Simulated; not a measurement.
The cost of calculations on CH4Na

CH4Na (SMILES C.[Na+]) has 6 atoms, and is taken here with a charge of +1 and with spin multiplicity 1. A run at the CCSD(T)/def2-TZVPPD level (140 basis functions) finished in 3.6 s, on 2 threads of an AMD EPYC 9R45 (Zen 5).

Neighbour distances: C–H 1.09 Å. No bond of normal length joins Na and CH4, which come within 3.09 Å. Single points, computed with an electronic-structure code. Settings: def2-TZVPPD (140 functions). Hardware for each run: 2 threads of an AMD EPYC 9R45 (Zen 5).

Method     Energy (hartree)  Correlation energy (hartree)  HOMO–LUMO gap (eV)  Wall time  Notes
PBE-D4     −202.43985        –                             –                   0.60 s
r²SCAN-D4  −202.56515        –                             –                   0.90 s
B3LYP-D4   −202.64396        –                             –                   0.75 s
PBE0-D4    −202.46712        –                             8.86                0.65 s
ωB97M-V    −202.56939        –                             –                   2.0 s
CCSD(T)    −202.28349        −0.39262                      –                   3.6 s      2 frozen orbitals

At the same numerical settings on the same kind of machine, CCSD(T) took about 1.8 times as long as ωB97M-V.

The CCSD(T) run was launched with:
    dft run in.yaml --threads 2 --pin off --events-out ev --progress --plain --max-ram 5222MiB

Each time is the wall time of a single run on a host shared with other jobs, which makes it rough. The program was a development build of December 2026, and later builds may differ in speed. Unless noted, its times include a search for a lower state from other starts. Results belong to these settings; their convergence is not shown here.
